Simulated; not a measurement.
# Hf16Si16O63 at 3 levels of theory: results, times and hardware

The system is a supercell of composition Hf16Si16O63 with a charge of +1 per cell. A run at the HSE06 level (95 atoms, 1×1×1 k mesh) needed 56 s, on one NVIDIA H100 GPU and 4 threads of an AMD EPYC 7R13 (Zen 3), building on an earlier run.

Cell: 95 atoms, edges of 11.159 Å, angles of 106.9°, 106.9° and 114.8°, 11.19 Å³ per atom. Single points with forces, run with an electronic-structure code. Settings: a 1×1×1 k mesh; spin-polarised; total moment held. Each run used one NVIDIA H100 GPU and 4 threads of an AMD EPYC 7R13 (Zen 3).
- PBE (plane waves to 420 eV with PAW (an earlier set); started from an earlier run): 4.4 s; gap 1.44 eV, largest force 0.035 eV/Å, net moment 1.00 μB
- r²SCAN (plane waves to 500 eV with PAW (an earlier set)): 8.7 s; gap 2.00 eV, largest force 0.386 eV/Å, net moment 1.00 μB
- HSE06 (plane waves to 420 eV with PAW (an earlier set); started from an earlier run; also populations, field gradients and analysis of states): 56 s; gap 2.65 eV, largest force 0.573 eV/Å, net moment 1.00 μB

No ratio to PBE is drawn for r²SCAN or HSE06, since the runs differ in settings. From PBE to HSE06 the gap goes from 1.44 to 2.65 eV.

Times are wall-clock times, each measured once on a shared host, where other jobs can slow it. Other jobs may have used the GPU too. The program was a development build of December 2026, and later builds may differ in speed. With spin, its times can include a search for a lower state. Gaps lie between the cell's highest filled and lowest empty level on the k mesh. The 1×1×1 mesh is coarse, and a denser one would cost more. The results hold for the settings shown, and need not be converged.
